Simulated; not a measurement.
# CH8O3Si2 at 8 levels of theory: results, times and hardware

CH8O3Si2 (SMILES C[SiH](O)O[SiH2]O) has 14 atoms, and is taken here as neutral and with spin multiplicity 1. A run at the CCSD(T)/def2-TZVPP level (320 basis functions) took 12 s, on one NVIDIA H100 GPU and 2 threads of an AMD EPYC 7R13 (Zen 3). Every run below took under a minute.

Neighbour distances include: Si–O 1.63 to 1.65 Å, Si–C 1.85 Å, Si–H 1.48 to 1.49 Å, O–H 0.96 Å. Single points, run with an electronic-structure code. Each one ran with one NVIDIA H100 GPU and 2 threads of an AMD EPYC 7R13 (Zen 3).

| Method | Basis | Energy (hartree) | Correlation energy (hartree) | HOMO–LUMO gap (eV) | Dipole (D) | Wall time | Notes |
| --- | --- | --- | --- | --- | --- | --- | --- |
| PBE-D4 | def2-TZVPP (320 functions) | −847.33279 | – | 6.25 | 1.55 | 5.5 s | also forces |
| r²SCAN-D4 | def2-TZVPP (320 functions) | −847.75077 | – | 7.15 | 1.60 | 3.9 s | also forces |
| B3LYP-D4 | def2-TZVPP (320 functions) | −848.00076 | – | 8.02 | 1.68 | 5.5 s | also forces |
| PBE0-D4 | def2-TZVPP (320 functions) | −847.40253 | – | 8.54 | – | 3.8 s |  |
| ωB97X-V | def2-TZVPP (320 functions) | −847.75546 | – | 12.91 | – | 6.5 s |  |
| B2PLYP | def2-TZVPP (320 functions) | −847.51420 | – | – | – | 7.0 s | 14 frozen orbitals |
| MP2 | def2-QZVPP (608 functions) | −846.61389 | −1.22491 | – | – | 11 s | 14 frozen orbitals |
| CCSD(T) | def2-TZVPP (320 functions) | −846.57635 | −1.21979 | – | – | 12 s | 14 frozen orbitals |

No ratio to PBE-D4/def2-TZVPP is drawn for the higher levels, because of different settings or a GPU on a shared host.

The CCSD(T)/def2-TZVPP run was launched with `dft run in.yaml --threads 2 --pin off --events-out ev --progress --plain --max-ram 32768MiB --backend cuda --devices 0, --max-vram 18GiB`.

Times are wall-clock times, each measured once on a shared host, where other jobs can slow it. Other jobs may have used the GPU too. The times of the program are those of a development build of December 2026. Unless noted, its times include a search for a lower state from other starts. Results belong to these settings; their convergence is not shown here.
